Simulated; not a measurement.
How long does CCSD(T) take for CaSiH3OI?

CaSiH3OI (SMILES [I][Ca-]1[OH+][SiH2]1) has 7 atoms, and is taken here as neutral and with spin multiplicity 1. A run at the CCSD(T)/def2-SVP level (97 basis functions) finished in 16 s, on 1 thread of an Arm Neoverse V1. Every run below took under a minute.

Neighbour distances include: Ca–I 2.86 Å, Ca–Si 2.83 Å, Ca–O 2.19 Å, Si–O 1.85 Å. Single points, run with an electronic-structure code. Settings: core potential. Hardware for each run: 1 thread of an Arm Neoverse V1.

Method   Basis                       Energy (hartree)  Correlation energy (hartree)  HOMO–LUMO gap (eV)  Dipole (D)  Wall time  Notes
PBE0     def2-TZVPD (205 functions)  −1341.62374       –                             4.55                3.29        17 s       also forces
MP2      def2-TZVPP (201 functions)  −1340.21571       −1.06559                      –                   –           9.6 s      15 frozen orbitals
CCSD(T)  def2-SVP (97 functions)     −1339.44076       −0.57797                      –                   –           16 s       15 frozen orbitals

No ratio to PBE0/def2-TZVPD is drawn for MP2/def2-TZVPP or CCSD(T)/def2-SVP, since the runs differ in settings.

Another geometry was used too. Neighbour distances include: Ca–I 2.85 Å, Ca–Si 2.63 Å, Ca–O 2.91 Å, Si–O 1.67 Å. Single point, computed with an electronic-structure code. Settings: def2-SVP (97 functions); no search from other starts; core potential. r²SCAN-D4 took 4.5 s on 1 thread of an Arm Neoverse V1. Result: energy −1341.68648 hartree.

The CCSD(T)/def2-SVP run was launched with:
    dft run input.yaml --threads 1 --pin off --max-ram 2610MiB --events-out events.jsonl --progress --plain --runs-dir runs

Each time is the wall time of a single run on a shared host, where other jobs can slow it. The times of the program are those of a development build of December 2026. Unless noted, its times include a search for a lower state from other starts. Results belong to these settings; their convergence is not shown here.
